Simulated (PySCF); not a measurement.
# What PBE and r²SCAN cost for TmH4O4

TmH4O4 has 9 atoms, and is taken here with a charge of −1 and with spin multiplicity 1. A run at the r²SCAN level (109 basis functions) needed 16 s in PySCF, on 2 threads of an Intel Xeon Platinum 8488C (Sapphire Rapids), building on an earlier run. Every run below took under a minute.

Neighbour distances: Tm–O 2.08 to 2.10 Å, O–H 0.95 to 0.96 Å. Single points with forces, computed with PySCF 2.14.0. Settings: Tm lcecp-1-SVP with ECP58, O def2-SVP, H def2-SVP (109 functions); density fitting; 12 f electrons in the core, outside the multiplicity; started from an earlier run.
- BP86: 12 s on 2 threads of an Intel Xeon Platinum 8488C (Sapphire Rapids); energy −342.23622 hartree, HOMO–LUMO gap 4.52 eV
- PBE: 12 s on 2 threads of an Intel Xeon Platinum 8488C (Sapphire Rapids); energy −341.86077 hartree, HOMO–LUMO gap 4.30 eV
- M06-L: 16 s on 2 threads of an Intel Xeon Platinum 8488C (Sapphire Rapids); energy −342.13695 hartree, HOMO–LUMO gap 5.65 eV
- r²SCAN: 16 s on 2 threads of an Intel Xeon Platinum 8488C (Sapphire Rapids); energy −342.04231 hartree, HOMO–LUMO gap 5.25 eV
- HF: 4.6 s on 2 threads of an Arm Neoverse N1; energy −340.19380 hartree, HOMO–LUMO gap 12.98 eV

No ratio to PBE is drawn for M06-L or r²SCAN, because of a start from an earlier run.

The r²SCAN run was launched with `OMP_NUM_THREADS=2 python run.py`.

Times are wall-clock times, each measured once on a shared host, where other jobs can slow it. The results hold for the settings shown, and need not be converged.
